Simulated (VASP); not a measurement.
The cost of calculations on Hf

The system is a crystal of composition Hf. A run at the r²SCAN level (8 atoms, 4×4×4 k mesh) needed 5.6 min in VASP, with 1 MPI rank on an AMD EPYC 7R13 (Zen 3). Every run below took under ten minutes.

Cell: 8 atoms, space group Pm-3n, edges of 5.652 Å, angles of 90°, 22.56 Å³ per atom. Single points, run with VASP 6.6.1. Settings: plane waves to 520 eV with PAW (Hf_pv); a 4×4×4 k mesh; no spin polarisation.

Method  Gap (eV)  Pressure (GPa)  Wall time  Hardware
PBEsol  none      −5.2            44 s       1 MPI rank, Intel Xeon 6975P-C (Granite Rapids)
r²SCAN  none      −1.3            5.6 min    1 MPI rank, AMD EPYC 7R13 (Zen 3)

No cost ratio is given, since the runs differ in hardware. The time of r²SCAN includes a first step with PBE, which took 76 s.

Each step of the r²SCAN run was launched with:
    mpirun -np 1 vasp_std > vasp.out

Each time is the wall time of a single run on a shared host, where other jobs can slow it. Results belong to these settings; their convergence is not shown here.
